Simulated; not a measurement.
# How long does PBE0 take for Be2F2?

Be2F2 has 4 atoms, and is taken here with a charge of +1 and with spin multiplicity 2. A run at the PBE0-D4/def2-TZVP level (100 basis functions) took 0.60 s, on 4 threads of an Arm Neoverse V2, building on an earlier run. Every run below took under ten seconds.

Neighbour distances: Be–F 1.56 Å, Be–Be 2.14 Å. Single points, computed with an electronic-structure code. Settings: def2-TZVP (100 functions); unrestricted; no search from other starts; started from an earlier run. Each run used 4 threads of an Arm Neoverse V2.
- BLYP-D4: 0.70 s; energy −229.05894 hartree
- PBE-D4 (also forces): 0.65 s; energy −228.81897 hartree
- r²SCAN-D4: 1.4 s; energy −228.97135 hartree
- PBE0-D4: 0.60 s; energy −228.82102 hartree
- ωB97M-V: 2.0 s; energy −229.00125 hartree

No ratio to PBE-D4 is drawn for r²SCAN-D4, PBE0-D4 or ωB97M-V, since the runs differ in settings.

The PBE0-D4 run was launched with `dft run in.yaml --threads 4 --pin off --events-out ev --progress --plain --max-ram 3916MiB`.

Times are wall-clock times, each measured once on a shared host, where other jobs can slow it. The program was a development build of December 2026, and later builds may differ in speed. Results belong to these settings; their convergence is not shown here.
